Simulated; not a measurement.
# Timings for C2H8GaN: PBE, CCSD(T) and more

C2H8GaN has 12 atoms, and is taken here as neutral and with spin multiplicity 1. A run at the CCSD(T)/def2-TZVPP level (253 basis functions) needed 27 s, on 8 threads of an AMD EPYC 9R45 (Zen 5). Every run below took under a minute.

Neighbour distances include: Ga–N 1.82 Å, Ga–C 1.96 Å, C–N 1.44 Å, Ga–H 1.57 Å. The geometry need not be a minimum. Single points, computed with an electronic-structure code. Each one ran with 8 threads of an AMD EPYC 9R45 (Zen 5).

| Method | Basis | Energy (hartree) | Correlation energy (hartree) | HOMO–LUMO gap (eV) | Wall time | Notes |
| --- | --- | --- | --- | --- | --- | --- |
| BLYP-D4 | def2-TZVPP (253 functions) | −2060.70955 | – | – | 0.50 s |  |
| PBE-D4 | def2-TZVPP (253 functions) | −2060.22304 | – | – | 0.50 s |  |
| B97M-V | def2-TZVPP (253 functions) | −2060.31831 | – | – | 1.6 s |  |
| r²SCAN-D4 | def2-TZVPP (253 functions) | −2060.60294 | – | – | 0.85 s |  |
| HF | STO-3G (41 functions) | −2034.11453 | – | – | 0.10 s |  |
| B3LYP-D4 | def2-TZVPP (253 functions) | −2060.76873 | – | – | 0.65 s |  |
| PBE0-D4 | def2-TZVPP (253 functions) | −2060.28174 | – | 6.22 | 0.70 s |  |
| ωB97M-V | def2-TZVPP (253 functions) | −2060.51134 | – | – | 1.6 s |  |
| B2PLYP | def2-TZVPP (253 functions) | −2060.20686 | – | – | 1.1 s | 12 frozen orbitals |
| MP2 | def2-QZVPP (500 functions) | −2059.29168 | −1.09373 | – | 4.9 s | 12 frozen orbitals |
| RPA@PBE | def2-TZVPP (253 functions) | −2059.41534 | −1.32490 | – | 1.4 s | 12 frozen orbitals |
| CCSD(T) | def2-TZVPP (253 functions) | −2059.02468 | −0.87403 | – | 27 s | 12 frozen orbitals |

With matching settings and hardware, B2PLYP/def2-TZVPP took about 0.74 times as long as B97M-V/def2-TZVPP, RPA@PBE/def2-TZVPP about 0.90 times and CCSD(T)/def2-TZVPP about 17 times. A ratio under one can come from fewer iterations or a quieter host. No ratio to B97M-V/def2-TZVPP is drawn for B3LYP-D4/def2-TZVPP, PBE0-D4/def2-TZVPP or MP2/def2-QZVPP, because of different settings or a very short run.

The CCSD(T)/def2-TZVPP run was launched with `dft run in.yaml --threads 8 --pin off --events-out ev --progress --plain --max-ram 19148MiB`.

Times are wall-clock times, each measured once on a host shared with other jobs, which makes it rough. The times of the program are those of a development build of December 2026. Unless noted, its times include a search for a lower state from other starts. The results hold for the settings shown, and need not be converged.
